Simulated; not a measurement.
# How long does CCSD(T) take for C6H7NO?

C6H7NO (SMILES C=Cc1ocnc1C) has 15 atoms, and is taken here as neutral and with spin multiplicity 1. A run at the CCSD(T)/def2-SVP level (147 basis functions) took 1.8 min, on 2 threads of an Intel Xeon at 2.5 GHz (Skylake/Cascade Lake).

Neighbour distances: C–O 1.35 to 1.38 Å, C–N 1.29 to 1.39 Å, C–C 1.34 to 1.49 Å, C–H 1.09 to 1.10 Å. Single points, computed with an electronic-structure code. Each one ran with 2 threads of an Intel Xeon at 2.5 GHz (Skylake/Cascade Lake).

| Method | Basis | Energy (hartree) | Correlation energy (hartree) | Wall time | Notes |
| --- | --- | --- | --- | --- | --- |
| MP2 | def2-TZVPP (346 functions) | −362.08965 | −1.39086 | 51 s | 8 frozen orbitals |
| CCSD(T) | def2-SVP (147 functions) | −361.52366 | −1.23270 | 1.8 min | 8 frozen orbitals |

No ratio is drawn from the two times, since the runs differ in settings.

Another geometry was used too. Neighbour distances: C–O 1.33 to 1.37 Å, C–N 1.29 to 1.37 Å, C–C 1.33 to 1.48 Å, C–H 1.07 to 1.09 Å. Single point, run with an electronic-structure code. Settings: def2-SVP (147 functions); no search from other starts. r²SCAN-D4 took 5.4 s on 2 threads of an Intel Xeon at 2.5 GHz (Skylake/Cascade Lake). Result: energy −362.32488 hartree, HOMO–LUMO gap 3.81 eV.

The CCSD(T)/def2-SVP run was launched with `dft run input.yaml --threads 2 --pin off --max-ram 5220MiB --events-out events.jsonl --progress --plain --runs-dir runs`.

Times are wall-clock times, each measured once on a shared host, where other jobs can slow it. The times of the program are those of a development build of December 2026. Unless noted, its times include a search for a lower state from other starts. Results belong to these settings; their convergence is not shown here.
